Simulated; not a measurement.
# CH4AlNS: results and run times by method

CH4AlNS has 8 atoms, and is taken here as neutral and with spin multiplicity 1. A run at the CCSD(T)/def2-TZVPP level (202 basis functions) took 56 s, on 2 threads of an Arm Neoverse V2. Every run below took under a minute.

Neighbour distances include: C–S 1.73 Å, Al–N 2.07 Å, C–N 1.29 Å, S–H 1.35 Å. Single points, computed with an electronic-structure code. Settings: def2-TZVPP (202 functions). Hardware for each run: 2 threads of an Arm Neoverse V2.

| Method | Energy (hartree) | Correlation energy (hartree) | HOMO–LUMO gap (eV) | Wall time | Notes |
| --- | --- | --- | --- | --- | --- |
| PBE-D4 | −735.47614 | – | – | 3.1 s |  |
| r²SCAN-D4 | −735.77989 | – | – | 6.5 s |  |
| B3LYP-D4 | −735.94600 | – | – | 3.0 s |  |
| PBE0-D4 | −735.52773 | – | 2.80 | 3.4 s |  |
| ωB97M-V | −735.80749 | – | – | 11 s |  |
| CCSD(T) | −734.78358 | −0.69158 | – | 56 s | 12 frozen orbitals |

On like hardware and at like settings, r²SCAN-D4 took about 2.1 times as long as PBE-D4, ωB97M-V about 3.4 times and CCSD(T) about 18 times.

The CCSD(T) run was launched with `dft run in.yaml --threads 2 --pin off --events-out ev --progress --plain --max-ram 4352MiB`.

Times are wall-clock times, each measured once on a shared host, where other jobs can slow it. The program was a development build of December 2026, and later builds may differ in speed. Unless noted, its times include a search for a lower state from other starts. Results belong to these settings; their convergence is not shown here.
